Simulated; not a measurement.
PHO: results and run times by method

PHO has 3 atoms, and is taken here with a charge of +1 and with spin multiplicity 2. A run at the CCSDT(Q)/cc-pVTZ level (78 basis functions) finished in 36 s, on one NVIDIA H100 GPU and 2 threads of an AMD EPYC 7R13 (Zen 3). Every run below took under five minutes.

Neighbour distances: P–O 1.63 Å, O–H 0.96 Å. Single points, computed with an electronic-structure code. Settings: unrestricted.

Method    Basis                       Energy (hartree)  Correlation energy (hartree)  Wall time  Hardware                                            Notes
PBE       cc-pVTZ (78 functions)      −416.62226        –                             2.2 s      1 thread, AMD EPYC 7R13 (Zen 3)
revPBE    cc-pVTZ (78 functions)      −416.77228        –                             2.4 s      1 thread, AMD EPYC 7R13 (Zen 3)
r²SCAN    cc-pVTZ (78 functions)      −416.78925        –                             4.6 s      1 thread, AMD EPYC 7R13 (Zen 3)
HF        cc-pVTZ (78 functions)      −415.90216        –                             1.8 s      1 thread, AMD EPYC 7R13 (Zen 3)
B3LYP     cc-pVTZ (78 functions)      −416.87430        –                             1.5 s      1 thread, AMD EPYC 7R13 (Zen 3)
PBE0      cc-pVTZ (78 functions)      −416.64261        –                             1.5 s      1 thread, AMD EPYC 7R13 (Zen 3)
ωB97M-V   cc-pVTZ (78 functions)      −416.81664        –                             8.5 s      1 thread, AMD EPYC 7R13 (Zen 3)
B2PLYP    cc-pVTZ (78 functions)      −416.69031        –                             3.5 s      1 thread, AMD EPYC 7R13 (Zen 3)                     6 frozen orbitals
RPA@PBE   cc-pVTZ (78 functions)      −416.43994        −0.56709                      3.3 s      1 thread, AMD EPYC 7R13 (Zen 3)                     6 frozen orbitals
CCSD(T)   cc-pVTZ (78 functions)      −416.27453        −0.37236                      11 s       1 thread, AMD EPYC 7R13 (Zen 3)                     6 frozen orbitals
CCSD(T)   def2-QZVPP (157 functions)  −416.31084        −0.39529                      69 s       4 threads, Arm Neoverse V1                          6 frozen orbitals
CCSDT(Q)  cc-pVTZ (78 functions)      −416.27649        −0.37432                      36 s       1 × NVIDIA H100 + 2 threads, AMD EPYC 7R13 (Zen 3)  6 frozen orbitals
CCSDTQ    cc-pVDZ (37 functions)      −416.15720        −0.30240                      58 s       1 × NVIDIA H100 + 2 threads, AMD EPYC 7R13 (Zen 3)  6 frozen orbitals

No ratio to PBE/cc-pVTZ is drawn for the higher levels, because of different hardware or settings or searches for a lower state. CCSDT(Q)/cc-pVTZ lies 1.96 millihartree below CCSD(T)/cc-pVTZ.

The CCSDT(Q)/cc-pVTZ run was launched with:
    dft run in.yaml --threads 2 --pin off --events-out ev --progress --plain --max-ram 24576MiB --backend cuda --devices 0, --max-vram 18GiB

Times are wall-clock times, each measured once on a host shared with other jobs, which makes it rough. Other jobs may have used the GPU too. The times of the program are those of a development build of December 2026. Unless noted, its times include a search for a lower state from other starts. Results belong to these settings; their convergence is not shown here.
